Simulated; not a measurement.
# What PBE and r²SCAN cost for BaN2

The system is a crystal of composition BaN2. A relaxation of cell and atoms at the r²SCAN level (3 atoms, 6×6×4 k mesh) finished in 13 s, on 1 thread of an Arm Neoverse V2.

Starting cell: 3 atoms, space group P6/mmm, edges of 3.730, 3.730 and 4.028 Å, angles of 90°, 90° and 120°, 16.18 Å³ per atom. Relaxations of cell and atoms, computed with an electronic-structure code. Settings: a 6×6×4 k mesh; no spin polarisation. Each run used 1 thread of an Arm Neoverse V2.
- PBE (plane waves to 420 eV with PAW): 6.0 s; relaxed volume 15.16 Å³/atom, no gap
- r²SCAN (plane waves to 500 eV with PAW): 13 s; relaxed volume 14.95 Å³/atom, no gap

No ratio is drawn from the two times, since the runs differ in settings.

The r²SCAN run was launched with `dft run input.yaml --threads 1 --pin off --max-ram 3072MiB --backend cpu --events-out ev --progress --plain --runs-dir out`.

Each time is the wall time of a single run on a host shared with other jobs, which makes it rough. The times of the program are those of a development build of December 2026. Results belong to these settings; their convergence is not shown here.
